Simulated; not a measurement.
# The cost of calculations on KAu2

The system is a crystal of composition KAu2. A relaxation of cell and atoms at the r²SCAN level (12 atoms, 7×7×4 k mesh) needed 26 s, on 4 threads of an AMD EPYC 9R45 (Zen 5). Every run below took under ten minutes.

Starting cell: 12 atoms, space group P6_3/mmc, edges of 5.623, 5.623 and 9.791 Å, angles of 90°, 90° and 120°, 22.34 Å³ per atom. Relaxations of cell and atoms, computed with an electronic-structure code. Settings: no spin polarisation.
- PBE (plane waves to 420 eV with PAW; 12×12×4 mesh): 9.1 min on 1 thread of an Arm Neoverse V2; relaxed volume 23.71 Å³/atom, no gap
- r²SCAN (plane waves to 500 eV with PAW (an earlier set); 7×7×4 mesh): 26 s on 4 threads of an AMD EPYC 9R45 (Zen 5); relaxed volume 22.80 Å³/atom, no gap

No ratio is drawn from the two times, since the runs differ in hardware and settings.

The r²SCAN run was launched with `dft run input.yaml --threads 4 --pin off --max-ram 10240MiB --backend cpu --events-out ev --progress --plain --runs-dir out`.

Times are wall-clock times, each measured once on a host shared with other jobs, which makes it rough. The program was a development build of December 2026, and later builds may differ in speed. Results belong to these settings; their convergence is not shown here.
